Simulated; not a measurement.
# W24AgSe48: results and run times by method

The system is a supercell of composition W24AgSe48. A run at the HSE06 level (73 atoms, 1×1×1 shifted k mesh) needed 2.7 min, on one NVIDIA H100 GPU and 4 threads of an AMD EPYC 7R13 (Zen 3), building on an earlier run.

Cell: 73 atoms, edges of 11.258, 11.258 and 12.826 Å, angles of 90°, 90° and 120°, 19.29 Å³ per atom. Single points with forces, run with an electronic-structure code. Settings: spin-polarised; total moment held. Each one ran with one NVIDIA H100 GPU and 4 threads of an AMD EPYC 7R13 (Zen 3).
- PBE (plane waves to 420 eV with PAW (an earlier set); 2×2×2 shifted mesh; started from an earlier run; also populations, field gradients and analysis of states): 54 s; no gap, largest force 0.148 eV/Å, net moment 1.00 μB
- r²SCAN (plane waves to 500 eV with PAW (an earlier set); 2×2×2 shifted mesh): 43 s; no gap, largest force 0.370 eV/Å, net moment 1.00 μB
- HSE06 (plane waves to 420 eV with PAW (an earlier set); 1×1×1 shifted mesh; started from an earlier run; also populations, field gradients and analysis of states): 2.7 min; largest force 0.562 eV/Å

No ratio to PBE is drawn for r²SCAN or HSE06, since the runs differ in settings. At one k point in this cell, the results of HSE06 may be off.

Each time is the wall time of a single run on a host shared with other jobs, which makes it rough. Other jobs may have used the GPU too. The times of the program are those of a development build of December 2026. With spin, its times can include a search for a lower state. Results belong to these settings; their convergence is not shown here.
